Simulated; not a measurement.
# How long does CCSD(T) take for C4H7BrO?

C4H7BrO (SMILES CC1(Br)COC1) has 13 atoms, and is taken here as neutral and with spin multiplicity 1. A run at the CCSD(T)/def2-SVP level (137 basis functions) took 40 s, on 2 threads of an Intel Xeon Platinum 8259CL (Cascade Lake). Every run below took under a minute.

Neighbour distances: C–Br 1.97 Å, C–O 1.44 Å, C–C 1.52 to 1.54 Å, C–H 1.11 Å. Single points, run with an electronic-structure code. Each one ran with 2 threads of an Intel Xeon Platinum 8259CL (Cascade Lake).
- MP2 (def2-TZVPP, 301 functions; 14 frozen orbitals): 16 s; energy −2804.06038 hartree, correlation energy −1.19175 hartree
- CCSD(T) (def2-SVP, 137 functions; 14 frozen orbitals): 40 s; energy −2803.34136 hartree, correlation energy −1.05139 hartree

No cost ratio is given, since the runs differ in settings.

Another geometry was used too. Neighbour distances: C–Br 1.96 Å, C–O 1.43 Å, C–C 1.51 to 1.53 Å, C–H 1.09 Å. Single point, computed with an electronic-structure code. Settings: def2-SVP (137 functions); no search from other starts. r²SCAN-D4 took 3.3 s on 2 threads of an Intel Xeon Platinum 8259CL (Cascade Lake). Result: energy −2805.35271 hartree, HOMO–LUMO gap 5.32 eV.

The CCSD(T)/def2-SVP run was launched with `dft run input.yaml --threads 2 --pin off --max-ram 5220MiB --events-out events.jsonl --progress --plain --runs-dir runs`.

Times are wall-clock times, each measured once on a host shared with other jobs, which makes it rough. The times of the program are those of a development build of December 2026. Unless noted, its times include a search for a lower state from other starts. Results belong to these settings; their convergence is not shown here.
